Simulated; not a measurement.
Timings for GaBSiH6: BLYP, CCSD(T) and more

GaBSiH6 (SMILES [BH2][GaH][SiH3]) has 9 atoms, and is taken here as neutral and with spin multiplicity 1. A run at the CCSD(T)/def2-TZVPP level (205 basis functions) took 91 s, on 2 threads of an Arm Neoverse V1.

Neighbour distances include: Ga–Si 2.42 Å, Ga–B 2.06 Å, Ga–H 1.58 Å, Si–H 1.49 Å. Single points, run with an electronic-structure code. Hardware for each run: 2 threads of an Arm Neoverse V1.

Method      Basis                       Energy (hartree)  Correlation energy (hartree)  HOMO–LUMO gap (eV)  Dipole (D)  Wall time  Notes
BLYP-D4     def2-TZVPP (205 functions)  −2242.81340       –                             2.97                –           2.9 s
revPBE-D4   def2-TZVPP (205 functions)  −2242.56768       –                             3.02                –           2.7 s
B97M-V      def2-TZVPP (205 functions)  −2242.32954       –                             3.47                –           15 s
r²SCAN-D4   def2-TZVPP (205 functions)  −2242.70001       –                             3.52                0.53        6.5 s      also forces
HSE06-D4    def2-TZVPP (205 functions)  −2242.33450       –                             4.17                –           4.4 s
PBE0-D4     def2-TZVPP (205 functions)  −2242.34485       –                             4.93                –           3.7 s
r²SCAN0-D4  def2-TZVPP (205 functions)  −2242.67040       –                             5.27                –           7.0 s
PBE-QIDH    def2-TZVPP (205 functions)  −2241.91068       –                             –                   –           7.5 s      15 frozen orbitals
MP2         def2-QZVPP (396 functions)  −2241.09732       −0.72320                      –                   –           26 s       15 frozen orbitals
RPA@PBE     def2-TZVPP (205 functions)  −2241.11189       −0.84617                      –                   –           6.0 s      15 frozen orbitals
CCSD(T)     def2-TZVPP (205 functions)  −2240.84680       −0.52319                      –                   –           91 s       15 frozen orbitals

On like hardware and at like settings, PBE-QIDH/def2-TZVPP took about 2.6 times as long as BLYP-D4/def2-TZVPP, RPA@PBE/def2-TZVPP about 2.1 times and CCSD(T)/def2-TZVPP about 31 times. No ratio to BLYP-D4/def2-TZVPP is drawn for r²SCAN-D4/def2-TZVPP or MP2/def2-QZVPP, since the runs differ in settings.

The CCSD(T)/def2-TZVPP run was launched with:
    dft run in.yaml --threads 2 --pin off --events-out ev --progress --plain --max-ram 4352MiB

Each time is the wall time of a single run on a host shared with other jobs, which makes it rough. The program was a development build of December 2026, and later builds may differ in speed. Unless noted, its times include a search for a lower state from other starts. The results hold for the settings shown, and need not be converged.
